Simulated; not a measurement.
# What PBE and r²SCAN cost for Ti3BiO3

The system is a crystal of composition Ti3BiO3. A run at the r²SCAN level (7 atoms, 6×6×12 k mesh) needed 24 s, on 1 thread of an Intel Xeon 6975P-C (Granite Rapids). Every run below took under five minutes.

Cell: 7 atoms, space group P-6m2, edges of 7.261, 7.261 and 2.848 Å, angles of 90°, 90° and 120°, 18.58 Å³ per atom. Single points with forces and stress, run with an electronic-structure code. Settings: a 6×6×12 k mesh; no spin polarisation. Each one ran with 1 thread of an Intel Xeon 6975P-C (Granite Rapids).

| Method | Basis | Gap (eV) | Pressure (GPa) | Largest force (eV/Å) | Wall time | Notes |
| --- | --- | --- | --- | --- | --- | --- |
| PBE | PAW, 420 eV | none | 0.0 | 0.002 | 93 s | also bands on a path, DOS, Bader charges and populations |
| r²SCAN | PAW, 500 eV | none | −2.2 | 0.165 | 24 s |  |

No cost ratio is given, since the runs differ in settings.

The r²SCAN run was launched with `dft run input.yaml --threads 1 --pin off --max-ram 2560MiB --backend cpu --events-out ev --progress --plain --runs-dir out`.

Each time is the wall time of a single run on a shared host, where other jobs can slow it. The times of the program are those of a development build of December 2026. The results hold for the settings shown, and need not be converged.
